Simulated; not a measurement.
# How long does CCSD(T) take for C2H4ClOSb?

C2H4ClOSb (SMILES C=C(Cl)[O][SbH2]) has 9 atoms, and is taken here as neutral and with spin multiplicity 1. A run at the CCSD(T)/def2-TZVPP level (241 basis functions) finished in 3.1 min, on 4 threads of an Arm Neoverse V2. Every run below took under five minutes.

Neighbour distances include: Sb–O 2.00 Å, C–Cl 1.75 Å, C–O 1.33 Å, C–C 1.33 Å. Single points, computed with an electronic-structure code. Settings: core potential. Each one ran with 4 threads of an Arm Neoverse V2.

| Method | Basis | Energy (hartree) | Correlation energy (hartree) | HOMO–LUMO gap (eV) | Dipole (D) | Wall time | Notes |
| --- | --- | --- | --- | --- | --- | --- | --- |
| LDA | def2-TZVPP (241 functions) | −851.22885 | – | 3.22 | – | 1.1 s |  |
| BLYP-D4 | def2-TZVPP (241 functions) | −854.26521 | – | 3.20 | – | 1.8 s |  |
| B97M-V | def2-TZVPP (241 functions) | −854.20432 | – | 3.63 | – | 8.0 s |  |
| r²SCAN-D4 | def2-TZVPP (241 functions) | −854.32357 | – | 3.67 | 2.48 | 4.3 s | also forces |
| HSE06-D4 | def2-TZVPP (241 functions) | −854.00792 | – | 4.42 | – | 3.0 s |  |
| PBE0-D4 | def2-TZVPP (241 functions) | −854.02572 | – | 5.18 | – | 2.7 s |  |
| ωB97X-V | def2-TZVPP (241 functions) | −854.20326 | – | 9.44 | – | 7.0 s |  |
| B2PLYP | def2-TZVPP (241 functions) | −853.88106 | – | – | – | 5.5 s | 12 frozen orbitals |
| MP2 | def2-QZVPP (443 functions) | −853.14217 | −1.39640 | – | – | 17 s | 12 frozen orbitals |
| RPA@PBE | def2-TZVPP (241 functions) | −853.34242 | −1.68920 | – | – | 6.0 s | 12 frozen orbitals |
| CCSD(T) | def2-TZVPP (241 functions) | −852.89285 | −1.16946 | – | – | 3.1 min | 12 frozen orbitals |

With matching settings and hardware, B2PLYP/def2-TZVPP took about 5.0 times as long as LDA/def2-TZVPP, RPA@PBE/def2-TZVPP about 5.5 times and CCSD(T)/def2-TZVPP about 170 times. No ratio to LDA/def2-TZVPP is drawn for r²SCAN-D4/def2-TZVPP or MP2/def2-QZVPP, since the runs differ in settings.

The CCSD(T)/def2-TZVPP run was launched with `dft run in.yaml --threads 4 --pin off --events-out ev --progress --plain --max-ram 10444MiB`.

Times are wall-clock times, each measured once on a shared host, where other jobs can slow it. The program was a development build of December 2026, and later builds may differ in speed. Unless noted, its times include a search for a lower state from other starts. The results hold for the settings shown, and need not be converged.
